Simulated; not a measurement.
Timings for CH4Cl2OSi2: BLYP, CCSD(T) and more

CH4Cl2OSi2 (SMILES [SiH3][SiH]1OC1(Cl)Cl) has 10 atoms, and is taken here as neutral and with spin multiplicity 1. A run at the CCSD(T)/def2-TZVPP level (286 basis functions) finished in 88 s, on 4 threads of an Intel Xeon 6975P-C (Granite Rapids). Every run below took under five minutes.

Neighbour distances include: Si–Si 2.33 Å, C–Cl 1.76 Å, Si–O 1.70 Å, Si–C 1.83 Å. Single points, computed with an electronic-structure code. Each one ran with 4 threads of an Intel Xeon 6975P-C (Granite Rapids).

Method     Basis                       Energy (hartree)  Correlation energy (hartree)  HOMO–LUMO gap (eV)  Dipole (D)  Wall time  Notes
BLYP-D4    def2-TZVPP (286 functions)  −1615.17692       –                             3.79                –           1.8 s
revPBE-D4  def2-TZVPP (286 functions)  −1614.90310       –                             3.80                –           1.8 s
B97M-V     def2-TZVPP (286 functions)  −1614.78409       –                             4.15                –           5.5 s
r²SCAN-D4  def2-TZVPP (286 functions)  −1615.02505       –                             4.15                3.43        3.8 s      also forces
BHLYP-D4   def2-TZVPP (286 functions)  −1615.13736       –                             7.77                –           3.5 s
HSE06-D4   def2-TZVPP (286 functions)  −1614.49620       –                             5.00                –           3.6 s
PBE0-D4    def2-TZVPP (286 functions)  −1614.53055       –                             5.77                –           3.1 s
B2PLYP     def2-TZVPP (286 functions)  −1614.60522       –                             –                   –           4.8 s      22 frozen orbitals
MP2        def2-QZVPP (514 functions)  −1613.13211       −1.10434                      –                   –           20 s       22 frozen orbitals
RPA@PBE    def2-TZVPP (286 functions)  −1613.58183       −1.69102                      –                   –           4.8 s      22 frozen orbitals
CCSD(T)    def2-TZVPP (286 functions)  −1613.10539       −1.12643                      –                   –           88 s       22 frozen orbitals

On like hardware and at like settings, B2PLYP/def2-TZVPP took about 2.7 times as long as BLYP-D4/def2-TZVPP, RPA@PBE/def2-TZVPP about 2.7 times and CCSD(T)/def2-TZVPP about 50 times. No ratio to BLYP-D4/def2-TZVPP is drawn for r²SCAN-D4/def2-TZVPP or MP2/def2-QZVPP, since the runs differ in settings.

The CCSD(T)/def2-TZVPP run was launched with:
    dft run in.yaml --threads 4 --pin off --events-out ev --progress --plain --max-ram 10444MiB

Each time is the wall time of a single run on a host shared with other jobs, which makes it rough. The program was a development build of December 2026, and later builds may differ in speed. Unless noted, its times include a search for a lower state from other starts. Results belong to these settings; their convergence is not shown here.
